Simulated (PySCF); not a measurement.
# The cost of calculations on C8H10FP

C8H10FP (SMILES CCPc1ccc(F)cc1) has 20 atoms, and is taken here as neutral and with spin multiplicity 1. An NMR calculation at the B3LYP/pcSseg-1 level (227 basis functions) finished in 31 s in PySCF, on 1 thread of an Intel Xeon 6975P-C (Granite Rapids). Every run below took under a minute.

Neighbour distances include: C–P 1.84 to 1.87 Å, C–F 1.33 Å, C–C 1.39 to 1.52 Å, P–H 1.43 Å. NMR calculations, computed with PySCF 2.14.0 (with in-house routines). Settings: pcSseg-1 (227 functions); density fitting. Each one ran with 1 thread of an Intel Xeon 6975P-C (Granite Rapids).
- B3LYP: 31 s; mean C shielding 68.6 ppm, mean H shielding 27.40 ppm, HOMO–LUMO gap 5.73 eV
- PBE0 (continuum solvent, cyclohexane): 36 s; mean C shielding 74.7 ppm, mean H shielding 27.16 ppm, HOMO–LUMO gap 6.14 eV

No cost ratio is given, since the runs differ in settings.

Each time is the wall time of a single run on a host shared with other jobs, which makes it rough. Results belong to these settings; their convergence is not shown here.
